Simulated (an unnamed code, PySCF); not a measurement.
# C2H10O2SSi2: results and run times by method

C2H10O2SSi2 (SMILES CO[SiH2]S[SiH](C)O) has 17 atoms, and is taken here as neutral and with spin multiplicity 1. A run at the CCSD(T)/def2-SVP level (160 basis functions) needed 39 s in the unnamed code, on 4 threads of an Arm Neoverse V1.

Neighbour distances include: Si–S 2.15 to 2.18 Å, Si–O 1.67 Å, Si–C 1.86 Å, C–O 1.41 Å. Single points, run with the unnamed code. Hardware for each run: 4 threads of an Arm Neoverse V1.

| Method | Basis | Energy (hartree) | Correlation energy (hartree) | Wall time | Notes |
| --- | --- | --- | --- | --- | --- |
| MP2 | def2-TZVPP (390 functions) | −1208.22860 | −1.25275 | 12 s | 19 frozen orbitals |
| CCSD(T) | def2-SVP (160 functions) | −1207.43133 | −1.08835 | 39 s | 19 frozen orbitals |

No cost ratio is given, since the runs differ in settings.

Another geometry was used too. Neighbour distances include: Si–S 2.11 to 2.19 Å, Si–O 1.62 to 1.64 Å, Si–C 1.89 Å, C–O 1.40 Å. NMR calculation with field gradients and fields on a grid, run with PySCF 2.14.0 (with in-house routines). Settings: pcSseg-1 (190 functions); density fitting; PBE0. Result: mean C shielding 158.9 ppm, mean H shielding 28.35 ppm, HOMO–LUMO gap 7.36 eV.

Another geometry was used too. Neighbour distances include: Si–S 2.14 to 2.16 Å, Si–O 1.61 to 1.62 Å, Si–C 1.89 Å, C–O 1.40 Å. Single point, run with the unnamed code. Settings: def2-SVP (160 functions); no search from other starts. r²SCAN-D4 took 2.5 s on 4 threads of an Arm Neoverse V1. Result: energy −1209.30119 hartree.

The CCSD(T)/def2-SVP run was launched with `dft run input.yaml --threads 4 --pin off --max-ram 7830MiB --events-out events.jsonl --progress --plain --runs-dir runs`.

Each time is the wall time of a single run on a host shared with other jobs, which makes it rough. The times of the unnamed code are those of a development build of December 2026. Unless noted, its times include a search for a lower state from other starts. The results hold for the settings shown, and need not be converged.
